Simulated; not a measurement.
# C6H4O2 at 3 levels of theory: results, times and hardware

C6H4O2 (SMILES C#Cc1cocc1O) has 12 atoms, and is taken here as neutral and with spin multiplicity 1. A run at the CCSD(T)/def2-SVP level (132 basis functions) needed 65 s, on 2 threads of an Intel Xeon at 2.5 GHz (Skylake/Cascade Lake). Every run below took under five minutes.

Neighbour distances: C–O 1.34 to 1.37 Å, C–C 1.22 to 1.45 Å, O–H 0.97 Å, C–H 1.07 to 1.09 Å. Single points, computed with an electronic-structure code. Each run used 2 threads of an Intel Xeon at 2.5 GHz (Skylake/Cascade Lake).

| Method | Basis | Energy (hartree) | Correlation energy (hartree) | Wall time | Notes |
| --- | --- | --- | --- | --- | --- |
| MP2 | def2-TZVPP (304 functions) | −380.69159 | −1.38985 | 36 s | 8 frozen orbitals |
| CCSD(T) | def2-SVP (132 functions) | −380.07097 | −1.20691 | 65 s | 8 frozen orbitals |

No ratio is drawn from the two times, since the runs differ in settings.

Another geometry was used too. Neighbour distances: C–O 1.34 to 1.35 Å, C–C 1.20 to 1.43 Å, O–H 0.97 Å, C–H 1.05 to 1.07 Å. Single point, computed with an electronic-structure code. Settings: def2-SVP (132 functions); no search from other starts. r²SCAN-D4 took 4.2 s on 2 threads of an Intel Xeon at 2.5 GHz (Skylake/Cascade Lake). Result: energy −380.89719 hartree, HOMO–LUMO gap 4.28 eV.

The CCSD(T)/def2-SVP run was launched with `dft run input.yaml --threads 2 --pin off --max-ram 5220MiB --events-out events.jsonl --progress --plain --runs-dir runs`.

Each time is the wall time of a single run on a shared host, where other jobs can slow it. The times of the program are those of a development build of December 2026. Unless noted, its times include a search for a lower state from other starts. The results hold for the settings shown, and need not be converged.
